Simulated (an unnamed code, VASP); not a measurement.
# Li2YBiO6 at 2 levels of theory: results, times and hardware

The system is a crystal of composition Li2YBiO6. A relaxation of the atoms at the r²SCAN level (10 atoms, 8×8×8 k mesh) needed 86 s in the unnamed code, on 2 threads of an Arm Neoverse V1, building on an earlier run.

Starting cell: 10 atoms, space group Fm-3m, edges of 5.481 Å, angles of 60°, 11.64 Å³ per atom. Relaxation of the atoms, computed with the unnamed code. Further output: DOS, Bader charges, populations and fields on a grid. Settings: plane waves to 500 eV with PAW; an 8×8×8 k mesh; no spin polarisation; started from an earlier run. r²SCAN took 86 s on 2 threads of an Arm Neoverse V1. Result: no gap.

Another cell: 10 atoms, space group Fm-3m, edges of 5.409 Å, angles of 60°, 11.19 Å³ per atom. Single point with forces and stress, computed with VASP 6.6.1. Settings: plane waves to 750 eV with PAW (Bi_d, Li_sv, O, Y_sv); a 4×4×4 k mesh; no spin polarisation; PBE. Result: no gap, pressure 58.9 GPa, largest force 0.477 eV/Å.

The r²SCAN run was launched with `dft run input.yaml --threads 2 --pin off --max-ram 3584MiB --backend cpu --events-out ev --progress --plain --runs-dir out`.

Times are wall-clock times, each measured once on a host shared with other jobs, which makes it rough. The unnamed code was a development build of December 2026, and later builds may differ in speed. The results hold for the settings shown, and need not be converged.
